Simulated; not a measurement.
# GeH2F3: results and run times by method

GeH2F3 has 6 atoms, and is taken here as neutral and with spin multiplicity 2. A geometry optimisation at the B3LYP-D4/def2-SVP level (84 basis functions) took 14 s, on 2 threads of an Arm Neoverse V2.

Neighbour distances at the start: Ge–F 1.71 Å, Ge–H 1.54 Å. No bond of normal length joins GeHF3 and H, which come within 1.86 Å. Geometry optimisation, run with an electronic-structure code. Settings: def2-SVP (84 functions); unrestricted. r²SCANh-D4 took 16 s on 4 threads of an Intel Xeon Platinum 8488C (Sapphire Rapids). Result: energy −2377.08491 hartree, dipole 2.52 D.

Neighbour distances at the start: Ge–F 1.70 to 1.72 Å, Ge–H 1.52 Å. No bond of normal length joins GeHF3 and H, which come within 2.13 Å. Geometry optimisation, computed with an electronic-structure code. Settings: def2-SVP (84 functions); unrestricted. B3LYP-D4 took 14 s on 2 threads of an Arm Neoverse V2. Result: energy −2377.28604 hartree, dipole 2.45 D.

The B3LYP-D4 run was launched with `dft run input.yaml --threads 2 --pin off --max-ram 3072MiB --backend cpu --events-out ev --progress --plain --runs-dir out`.

Each time is the wall time of a single run on a shared host, where other jobs can slow it. The program was a development build of December 2026, and later builds may differ in speed. Unless noted, its times include a search for a lower state from other starts. The results hold for the settings shown, and need not be converged.
